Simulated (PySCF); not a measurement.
# What KT3 and PBE0 cost for C4H7ClO2

C4H7ClO2 (SMILES ClCC1OCCO1) has 14 atoms, and is taken here as neutral and with spin multiplicity 1. An NMR calculation at the PBE0/6-311G** level (176 basis functions) finished in 21 s in PySCF, on 1 thread of an Arm Neoverse V2. Every run below took under a minute.

Neighbour distances: C–Cl 1.78 Å, C–O 1.40 to 1.42 Å, C–C 1.54 Å, C–H 1.09 to 1.10 Å. NMR calculations with field gradients, computed with PySCF 2.14.0 (with in-house routines). Settings: density fitting. Hardware for each run: 1 thread of an Arm Neoverse V2.

| Method | Basis | Mean C shielding (ppm) | Mean H shielding (ppm) | HOMO–LUMO gap (eV) | Wall time | Notes |
| --- | --- | --- | --- | --- | --- | --- |
| KT3 | def2-SVP (137 functions) | 120.7 | 27.56 | 6.21 | 17 s |  |
| PBE0 | 6-311G** (176 functions) | 114.0 | 27.65 | 8.35 | 21 s | also fields on a grid |

No cost ratio is given, since the runs differ in settings.

Each time is the wall time of a single run on a shared host, where other jobs can slow it. The results hold for the settings shown, and need not be converged.
